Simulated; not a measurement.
# How long does B2PLYP take for CrHOCl5?

CrHOCl5 has 8 atoms, and is taken here with a charge of −4 and with spin multiplicity 1. A run at the B2PLYP/def2-TZVPD level (327 basis functions) took 48 s, on 4 threads of an Arm Neoverse N1, building on an earlier run.

Neighbour distances: Cr–Cl 2.37 to 2.39 Å, Cr–O 1.85 Å, O–H 0.99 Å. No bond of normal length joins CrHOCl3, Cl and Cl, which come within 38.50 Å. Single points, run with an electronic-structure code. Settings: no search from other starts. Hardware for each run: 4 threads of an Arm Neoverse N1.

| Method | Basis | Energy (hartree) | HOMO–LUMO gap (eV) | Wall time | Notes |
| --- | --- | --- | --- | --- | --- |
| PBE-D4 | def2-TZVPD (327 functions) | −3420.38296 | 0.16 | 13 s | started from an earlier run |
| r²SCAN-D4 | def2-TZVPD (327 functions) | −3421.40082 | 0.66 | 27 s | started from an earlier run |
| HF | STO-3G (69 functions) | −3379.26022 | 13.98 | 2.7 s |  |
| LC-ωPBE | def2-TZVPD (327 functions) | −3420.75823 | 6.10 | 37 s | started from an earlier run |
| PBE0-D4 | def2-TZVPD (327 functions) | −3420.56105 | 2.17 | 69 s | started from an earlier run |
| B2PLYP | def2-TZVPD (327 functions) | −3420.72205 | – | 48 s | 31 frozen orbitals; started from an earlier run |

No ratio to PBE-D4/def2-TZVPD is drawn for the higher levels, because of a start from an earlier run. The highest filled level lies above zero in at least one run, where the extra charge is then held only by the finite basis.

The B2PLYP/def2-TZVPD run was launched with `dft run in.yaml --threads 4 --pin off --events-out ev --progress --plain --max-ram 8704MiB`.

Times are wall-clock times, each measured once on a shared host, where other jobs can slow it. The program was a development build of December 2026, and later builds may differ in speed. The results hold for the settings shown, and need not be converged.
